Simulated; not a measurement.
# The cost of calculations on C4H6BrFO2

C4H6BrFO2 (SMILES CC(F)(CBr)OC=O) has 14 atoms, and is taken here as neutral and with spin multiplicity 1. A run at the CCSD(T)/def2-SVP level (160 basis functions) needed 91 s, on 4 threads of an Arm Neoverse V1. Every run below took under five minutes.

Neighbour distances include: C–Br 1.93 Å, C–F 1.37 Å, C–O 1.19 to 1.41 Å, C–C 1.51 to 1.53 Å. Single points, run with an electronic-structure code. Each run used 4 threads of an Arm Neoverse V1.
- MP2 (def2-TZVPP, 349 functions; 16 frozen orbitals): 14 s; energy −2978.37525 hartree, correlation energy −1.65099 hartree
- CCSD(T) (def2-SVP, 160 functions; 16 frozen orbitals): 91 s; energy −2977.33420 hartree, correlation energy −1.40566 hartree

No cost ratio is given, since the runs differ in settings.

Another geometry was used too. Neighbour distances include: C–Br 1.93 Å, C–F 1.38 Å, C–O 1.19 to 1.41 Å, C–C 1.52 to 1.53 Å. Single point, computed with an electronic-structure code. Settings: def2-SVP (160 functions); no search from other starts. r²SCAN-D4 took 2.8 s on 4 threads of an Arm Neoverse V1. Result: energy −2979.66433 hartree.

The CCSD(T)/def2-SVP run was launched with `dft run input.yaml --threads 4 --pin off --max-ram 7830MiB --events-out events.jsonl --progress --plain --runs-dir runs`.

Times are wall-clock times, each measured once on a shared host, where other jobs can slow it. The times of the program are those of a development build of December 2026. Unless noted, its times include a search for a lower state from other starts. The results hold for the settings shown, and need not be converged.
